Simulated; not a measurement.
# C4H16HfN4: results and run times by method

C4H16HfN4 has 25 atoms, and is taken here with a charge of +1 and with spin multiplicity 2. A run at the HSE06/def2-mTZVP level (236 basis functions) needed 86 s, on 4 threads of an AMD EPYC 7R13 (Zen 3). Every run below took under five minutes.

Neighbour distances include: Hf–N 2.05 Å, Hf–C 3.09 to 3.11 Å, C–N 1.45 Å, N–H 1.01 Å. Single point, run with an electronic-structure code. Settings: def2-mTZVP (236 functions); unrestricted; core potential. HSE06 took 86 s on 4 threads of an AMD EPYC 7R13 (Zen 3). Result: energy −428.52267 hartree.

Another geometry was used too. Neighbour distances include: Hf–N 1.96 to 1.97 Å, Hf–C 2.96 to 3.05 Å, C–N 1.39 Å, N–H 0.97 Å. The geometry need not be a minimum. Single point, run with an electronic-structure code. Settings: def2-TZVPD (483 functions); unrestricted; core potential. PBE-D3(BJ) took 19 s on one NVIDIA H100 GPU and 4 threads of an AMD EPYC 7R13 (Zen 3). Result: energy −428.58339 hartree.

The HSE06/def2-mTZVP run was launched with `dft run in.yaml --threads 4 --pin off --events-out ev --progress --plain --max-ram 46080MiB --backend cpu`.

Each time is the wall time of a single run on a shared host, where other jobs can slow it. Other jobs may have used the GPU too. The program was a development build of December 2026, and later builds may differ in speed. Unless noted, its times include a search for a lower state from other starts. The results hold for the settings shown, and need not be converged.
